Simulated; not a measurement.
Timings for CaGa15N15: PBE, HSE06 and more

The system is a supercell of composition CaGa15N15 with a charge of +2 per cell. A run at the HSE06 level (31 atoms, 1×1×1 shifted k mesh) took 22 s, on 8 threads of an Intel Xeon Platinum 8488C (Sapphire Rapids), building on an earlier run.

Cell: 31 atoms, edges of 6.437, 6.437 and 10.487 Å, angles of 90°, 90° and 120°, 12.14 Å³ per atom. Single points with forces, run with an electronic-structure code. Settings: a 1×1×1 shifted k mesh; no spin polarisation. Each one ran with 8 threads of an Intel Xeon Platinum 8488C (Sapphire Rapids).

Method  Basis                         Gap (eV)  Largest force (eV/Å)  Wall time  Notes
PBE     PAW (an earlier set), 550 eV  1.93      0.027                 2.9 s
r²SCAN  PAW (an earlier set), 500 eV  2.19      0.256                 3.5 s
HSE06   PAW (an earlier set), 420 eV  2.98      0.319                 22 s       started from an earlier run; also populations and analysis of states

No ratio to PBE is drawn for r²SCAN or HSE06, since the runs differ in settings. At one k point in this cell, the results of HSE06 may be off.

The HSE06 run was launched with:
    dft run input.yaml --threads 8 --pin off --max-ram 19783MiB --backend cpu --events-out ev --progress --plain --runs-dir out

Each time is the wall time of a single run on a shared host, where other jobs can slow it. The times of the program are those of a development build of December 2026. Gaps lie between the cell's highest filled and lowest empty level on the k mesh. The 1×1×1 mesh is coarse, and a denser one would cost more. Results belong to these settings; their convergence is not shown here.
